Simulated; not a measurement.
# The cost of calculations on Si10H14Cl2

Si10H14Cl2 has 26 atoms, and is taken here as neutral and with spin multiplicity 1. A run at the CCSD(T)/def2-TZVP level (468 basis functions) took 78 s, on one NVIDIA H100 GPU and 4 threads of an AMD EPYC 7R13 (Zen 3). Every run below took under five minutes.

Neighbour distances: Si–Cl 2.08 to 2.09 Å, Si–Si 2.33 to 2.37 Å, Si–H 1.49 to 1.50 Å. Single points, run with an electronic-structure code. Each one ran with one NVIDIA H100 GPU and 4 threads of an AMD EPYC 7R13 (Zen 3).

| Method | Basis | Energy (hartree) | Dipole (D) | Wall time | Notes |
| --- | --- | --- | --- | --- | --- |
| LDA | def2-TZVPP | −3809.44337 | 2.21 | 3.9 s | also forces |
| PBE-D4 | def2-TZVPP | −3822.23161 | 2.07 | 4.3 s | also forces |
| B97M-V | def2-TZVPP | −3823.09987 | 1.97 | 6.9 s | also forces |
| r²SCAN-D4 | def2-TZVPP | −3823.75310 | 2.20 | 4.9 s | also forces |
| B3LYP-D4 | def2-TZVPP | −3824.35043 | 2.26 | 5.4 s | also forces |
| PBE0-D4 | def2-TZVPP | −3822.59364 | 2.28 | 5.2 s | also forces |
| ωB97M-V | def2-TZVPP | −3823.76838 | 2.26 | 11 s | also forces |
| B2PLYP | def2-TZVPP | −3822.55301 | – | 7.2 s |  |
| MP2 | def2-TZVPP | −3818.33546 | – | 4.7 s |  |
| CCSD(T) | def2-TZVP (468 functions) | −3818.53701 | – | 78 s |  |

No ratio to PBE-D4/def2-TZVPP is drawn for the higher levels, because of different settings or a GPU on a shared host.

Times are wall-clock times, each measured once on a host shared with other jobs, which makes it rough. Other jobs may have used the GPU too. The program was a development build of December 2026, and later builds may differ in speed. Unless noted, its times include a search for a lower state from other starts. Results belong to these settings; their convergence is not shown here.
